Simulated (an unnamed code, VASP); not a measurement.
# What PBE and r²SCAN cost for Cs3CoBr5

The system is a crystal of composition Cs3CoBr5. A run at the r²SCAN level (18 atoms, 4×4×4 k mesh) needed 3.7 h in VASP, with 1 MPI rank on an Intel Xeon.

Starting cell: 18 atoms, space group I4/mcm, edges of 10.210 Å, angles of 123.2°, 123.2° and 84.5°, 39.58 Å³ per atom. Relaxation of cell and atoms, run with the unnamed code. Further output: populations. Settings: plane waves to 420 eV with PAW; a 4×4×4 k mesh; spin-polarised; PBE. Result: relaxed volume 41.48 Å³/atom, gap 1.02 eV, net moment 6.00 μB.

Another cell: 18 atoms, space group I4/mcm, edges of 10.065 Å, angles of 123.9°, 123.9° and 83.3°, 37.39 Å³ per atom. Single point with forces, stress and populations, run with VASP 6.6.1. Settings: plane waves to 520 eV with PAW (Br, Co, Cs_sv); a 4×4×4 k mesh; spin-polarised. r²SCAN took 3.7 h with 1 MPI rank on an Intel Xeon. Result: gap 2.15 eV, pressure 0.7 GPa, largest force 0.129 eV/Å.

The time of r²SCAN includes a first step with PBE, which took 71 min.

Each step of the r²SCAN run was launched with `mpirun -np 1 vasp_std > vasp.out`.

Each time is the wall time of a single run on a shared host, where other jobs can slow it. Gaps are read on the k mesh, which can miss the band edges. The results hold for the settings shown, and need not be converged.
